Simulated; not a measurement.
# The cost of calculations on C2H6BrClSi

C2H6BrClSi (SMILES C[SiH](Cl)CBr) has 11 atoms, and is taken here as neutral and with spin multiplicity 1. A run at the CCSD(T)/def2-SVP level (126 basis functions) took 14 s, on 2 threads of an Intel Xeon Platinum 8488C (Sapphire Rapids). Every run below took under a minute.

Neighbour distances include: C–Br 1.95 Å, Si–Cl 2.08 Å, Si–C 1.86 to 1.88 Å, Si–H 1.49 Å. Single points, computed with an electronic-structure code. Hardware for each run: 2 threads of an Intel Xeon Platinum 8488C (Sapphire Rapids).
- MP2 (def2-TZVPP, 278 functions; 21 frozen orbitals): 8.4 s; energy −3401.14847 hartree, correlation energy −0.93931 hartree
- CCSD(T) (def2-SVP, 126 functions; 21 frozen orbitals): 14 s; energy −3400.36160 hartree, correlation energy −0.82039 hartree

No cost ratio is given, since the runs differ in settings.

Another geometry was used too. Neighbour distances include: C–Br 1.95 Å, Si–Cl 2.03 Å, Si–C 1.89 to 1.92 Å, Si–H 1.46 Å. Single point, computed with an electronic-structure code. Settings: def2-SVP (126 functions); no search from other starts. r²SCAN-D4 took 1.7 s on 2 threads of an Intel Xeon Platinum 8488C (Sapphire Rapids). Result: energy −3403.02385 hartree, HOMO–LUMO gap 5.79 eV.

The CCSD(T)/def2-SVP run was launched with `dft run input.yaml --threads 2 --pin off --max-ram 5220MiB --events-out events.jsonl --progress --plain --runs-dir runs`.

Times are wall-clock times, each measured once on a host shared with other jobs, which makes it rough. The program was a development build of December 2026, and later builds may differ in speed. Unless noted, its times include a search for a lower state from other starts. Results belong to these settings; their convergence is not shown here.
